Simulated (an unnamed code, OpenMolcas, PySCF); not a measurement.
# BOCl at 12 levels of theory: results, times and hardware

BOCl (SMILES O=BCl) has 3 atoms, and is taken here as neutral and with spin multiplicity 3, which need not be its ground state. A run at the CCSD(T)/def2-TZVPP level (104 basis functions) finished in PySCF, on 1 thread of an Arm Neoverse V1.

Neighbour distances: B–Cl 1.64 Å, B–O 1.19 Å. Single points, run with the unnamed code. Settings: STO-3G (19 functions); unrestricted. Each one ran with 1 thread of an Arm Neoverse V1.

| Method | Energy (hartree) | Correlation energy (hartree) | Wall time | Notes |
| --- | --- | --- | --- | --- |
| PBE | −553.36635 | – | 60 s |  |
| SVWN5 | −551.33417 | – | 32 s |  |
| HF | −552.62001 | – | 0.74 s |  |
| B3LYP | −553.67650 | – | 33 s |  |
| BHLYP | −553.67213 | – | 32 s |  |
| HSE06 | −553.44196 | – | 25 s |  |
| B2PLYP | −553.38819 | – | 51 s | 7 frozen orbitals |
| MP2 | −552.66807 | −0.04805 | 1.0 s | 7 frozen orbitals |
| CCSD(T) | −552.70463 | −0.08461 | 1.3 s | 7 frozen orbitals |
| full CI | −552.70819 | – | 2.0 s | 7 frozen orbitals |

No ratio to PBE is drawn for the higher levels, because of different settings or searches for a lower state. MP2 gives 57 % of the correlation energy of CCSD(T).

The geometry is the same as above. Single points, computed with PySCF 2.14.0. Settings: unrestricted. Each one ran with 1 thread of an Arm Neoverse V1.

| Method | Basis | Energy (hartree) | Correlation energy (hartree) | Dipole (D) | Notes |
| --- | --- | --- | --- | --- | --- |
| PBE | def2-TZVPP (104 functions) | −559.83730 | – | 1.65 |  |
| r²SCAN | def2-TZVPP (104 functions) | −560.05700 | – | 1.01 |  |
| PBE0 | def2-TZVPP (104 functions) | −559.84846 | – | 1.50 |  |
| B2PLYP | def2-TZVPP (104 functions) | −559.91029 | – | – | 7 frozen orbitals |
| MP2 | STO-3G (19 functions) | −552.55643 | −0.06590 | – | 7 frozen orbitals |
| CCSD(T) | def2-TZVPP (104 functions) | −559.42130 | −0.51141 | – | 7 frozen orbitals |

The geometry is the same as above. Single points, computed with OpenMolcas 26.06. Settings: STO-3G (19 functions); unrestricted. Each one ran with 1 thread of an Arm Neoverse V1.

| Method | Energy (hartree) | Dipole (D) |
| --- | --- | --- |
| PBE | −553.36635 | 0.15 |
| r²SCAN | −553.64314 | 0.44 |
| HF | −552.62001 | 0.98 |
| PBE0 | −553.45404 | 0.61 |

The CCSD(T)/def2-TZVPP run was launched with `OMP_NUM_THREADS=1 python calc.py`.

Times are wall-clock times, each measured once on a shared host, where other jobs can slow it. The times of the unnamed code are those of a development build of December 2026. Unless noted, its times include a search for a lower state from other starts. Results belong to these settings; their convergence is not shown here.
